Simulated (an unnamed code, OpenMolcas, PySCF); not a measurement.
BHS: results and run times by method

BHS has 3 atoms, and is taken here with a charge of +1 and with spin multiplicity 2. A run at the CCSD(T)/def2-QZVPP level (157 basis functions) took 52 s in the unnamed code, on 4 threads of an Arm Neoverse V1. Every run below took under a minute.

Neighbour distances: B–S 1.77 Å, B–H 1.20 Å. Single points, computed with the unnamed code. Settings: unrestricted.

Method    Basis                       Energy (hartree)  Correlation energy (hartree)  Wall time  Hardware                                            Notes
BLYP      cc-pVDZ (37 functions)      −423.20738        –                             1.1 s      1 thread, AMD EPYC 7R13 (Zen 3)
PBE       cc-pVDZ (37 functions)      −422.99806        –                             1.3 s      1 thread, AMD EPYC 7R13 (Zen 3)
r²SCAN    cc-pVDZ (37 functions)      −423.16403        –                             2.8 s      1 thread, AMD EPYC 7R13 (Zen 3)
HF        cc-pVDZ (37 functions)      −422.41305        –                             0.52 s     1 thread, AMD EPYC 7R13 (Zen 3)
B3LYP     cc-pVDZ (37 functions)      −423.23270        –                             1.1 s      1 thread, AMD EPYC 7R13 (Zen 3)
PBE0      cc-pVDZ (37 functions)      −423.03266        –                             1.2 s      1 thread, AMD EPYC 7R13 (Zen 3)
ωB97M-V   cc-pVDZ (37 functions)      −423.17631        –                             4.0 s      1 thread, AMD EPYC 7R13 (Zen 3)
B2PLYP    cc-pVDZ (37 functions)      −423.04684        –                             1.4 s      1 thread, AMD EPYC 7R13 (Zen 3)                     6 frozen orbitals
RPA@PBE   cc-pVDZ (37 functions)      −422.72179        −0.33284                      2.0 s      1 thread, AMD EPYC 7R13 (Zen 3)                     6 frozen orbitals
CCSD(T)   cc-pVDZ (37 functions)      −422.62036        −0.20731                      3.1 s      1 thread, AMD EPYC 7R13 (Zen 3)                     6 frozen orbitals
CCSD(T)   def2-QZVPP (157 functions)  −422.71322        −0.27323                      52 s       4 threads, Arm Neoverse V1                          6 frozen orbitals
CCSDT(Q)  cc-pVDZ (37 functions)      −422.62260        −0.20955                      14 s       1 thread, AMD EPYC 7R13 (Zen 3)                     6 frozen orbitals
CCSDTQ    cc-pVDZ (37 functions)      −422.62243        −0.20938                      20 s       1 × NVIDIA H100 + 2 threads, AMD EPYC 7R13 (Zen 3)  6 frozen orbitals

No ratio to PBE/cc-pVDZ is drawn for the higher levels, because of different hardware or settings or searches for a lower state. CCSDTQ/cc-pVDZ lies 2.07 millihartree below CCSD(T)/cc-pVDZ.

Another geometry was used too. Neighbour distances: B–S 1.59 Å, B–H 1.14 Å. Single points, computed with PySCF 2.14.0. Settings: STO-3G (15 functions); unrestricted. Hardware for each run: 1 thread of an Arm Neoverse V2.

Method   Energy (hartree)  Correlation energy (hartree)  Notes
PBE      −418.35214        –
r²SCAN   −418.54772        –
B3LYP    −418.58526        –
B2PLYP   −418.39705        –                             6 frozen orbitals
MP2      −417.90788        −0.06155                      6 frozen orbitals
CISD     −417.92201        −0.07568                      6 frozen orbitals
CCSD(T)  −417.92719        −0.08086                      6 frozen orbitals
CCSDT    −417.92816        −0.08183                      6 frozen orbitals

No ratio to PBE is drawn for the higher levels, because of a very short run. CCSDT lies 0.97 millihartree below CCSD(T).

Another geometry was used too. Neighbour distances: B–S 1.60 Å, B–H 1.17 Å. Single points, run with OpenMolcas 26.06. Settings: STO-3G (15 functions). Each run used 1 thread of an Arm Neoverse V2.

Method   Energy (hartree)  Notes
PBE      −418.35425        unrestricted
r²SCAN   −418.54952        unrestricted
HF       −417.84751        unrestricted
B3LYP    −418.58702        unrestricted
CCSD(T)  −417.92934        6 frozen orbitals; restricted open-shell

The CCSD(T)/def2-QZVPP run was launched with:
    dft run in.yaml --threads 4 --pin off --events-out ev --progress --plain --max-ram 9574MiB

Times are wall-clock times, each measured once on a shared host, where other jobs can slow it. Other jobs may have used the GPU too. The times of the unnamed code are those of a development build of December 2026. Unless noted, its times include a search for a lower state from other starts. Results belong to these settings; their convergence is not shown here.
